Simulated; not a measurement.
# Timings for Na2SO4: PBE and r²SCAN

The system is a periodic cell of composition Na2SO4. A run at the r²SCAN level (28 atoms, 3×3×4 k mesh) finished in 87 s, on 1 thread of an Intel Xeon Platinum 8488C (Sapphire Rapids). Every run below took under five minutes.

Cell: 28 atoms, space group Pnma, edges of 9.438, 6.933 and 5.196 Å, angles of 90°, 12.14 Å³ per atom. Single points with forces, stress, populations and field gradients, computed with an electronic-structure code. Settings: a 3×3×4 k mesh; no spin polarisation. Each one ran with 1 thread of an Intel Xeon Platinum 8488C (Sapphire Rapids).

| Method | Basis | Gap (eV) | Pressure (GPa) | Largest force (eV/Å) | Wall time |
| --- | --- | --- | --- | --- | --- |
| PBE | PAW, 420 eV | 5.47 | 6.5 | 0.896 | 42 s |
| r²SCAN | PAW, 500 eV | 6.17 | 1.5 | 0.241 | 87 s |

No cost ratio is given, since the runs differ in settings.

The r²SCAN run was launched with `dft run input.yaml --threads 1 --pin off --max-ram 2560MiB --backend cpu --events-out ev --progress --plain --runs-dir out`.

Each time is the wall time of a single run on a shared host, where other jobs can slow it. The times of the program are those of a development build of December 2026. Gaps are read on the k mesh, which can miss the band edges. Results belong to these settings; their convergence is not shown here.
